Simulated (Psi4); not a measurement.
# C2H2I: results and run times by method

C2H2I has 5 atoms, and is taken here with a charge of +1 and with spin multiplicity 1. A run at the CCSD/def2-SVP level (64 basis functions) finished in 18 s in Psi4, on 1 thread of an Intel Xeon Platinum 8259CL (Cascade Lake). Every run below took under a minute.

Neighbour distances: C–I 2.15 Å, C–C 1.28 Å, C–H 1.08 Å. Single points, computed with Psi4 1.11. Settings: def2-SVP (64 functions); core potential. Hardware for each run: 1 thread of an Intel Xeon Platinum 8259CL (Cascade Lake).

| Method | Energy (hartree) | Correlation energy (hartree) | HOMO–LUMO gap (eV) | Wall time | Notes |
| --- | --- | --- | --- | --- | --- |
| HF | −373.06766 | – | 8.58 | 3.9 s |  |
| MP2 | −373.42018 | −0.35252 | – | 4.5 s | 6 frozen orbitals |
| CCSD | −373.45208 | −0.38442 | – | 18 s | 6 frozen orbitals |

On like hardware and at like settings, CCSD took about 4.0 times as long as MP2. MP2 gives 92 % of the correlation energy of CCSD.

The CCSD run was launched with `psi4 c2h2i.in c2h2i.out -n 1`.

Each time is the wall time of a single run on a shared host, where other jobs can slow it. The results hold for the settings shown, and need not be converged.
